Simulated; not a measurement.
# How long does PBE0 take for CH5GeNS2?

CH5GeNS2 (SMILES NC1[S][GeH2][S]1) has 10 atoms, and is taken here as neutral and with spin multiplicity 1. A geometry optimisation at the PBE0-D4/def2-SVP level (121 basis functions) finished in 65 s, on 1 thread of an Arm Neoverse V1. Every run below took under five minutes.

Neighbour distances at the start include: Ge–S 2.25 Å, C–S 1.88 Å, C–N 1.44 Å, Ge–H 1.55 to 1.56 Å. Geometry optimisation, run with an electronic-structure code. Settings: def2-SVP (121 functions). PBE0-D4 took 65 s on 1 thread of an Arm Neoverse V1. Result: energy −2968.05196 hartree, dipole 0.80 D.

Neighbour distances at the start include: Ge–S 2.20 to 2.28 Å, C–S 1.84 to 1.85 Å, C–N 1.41 Å, Ge–H 1.49 to 1.55 Å. Geometry optimisation, computed with an electronic-structure code. Settings: def2-SVP (121 functions). PBE took 12 s on 2 threads of an AMD EPYC 9R45 (Zen 5). Result: energy −2967.92183 hartree, dipole 1.02 D.

The PBE0-D4 run was launched with `dft run input.yaml --threads 1 --pin off --max-ram 2560MiB --backend cpu --events-out ev --progress --plain --runs-dir out`.

Times are wall-clock times, each measured once on a shared host, where other jobs can slow it. The times of the program are those of a development build of December 2026. Unless noted, its times include a search for a lower state from other starts. The results hold for the settings shown, and need not be converged.
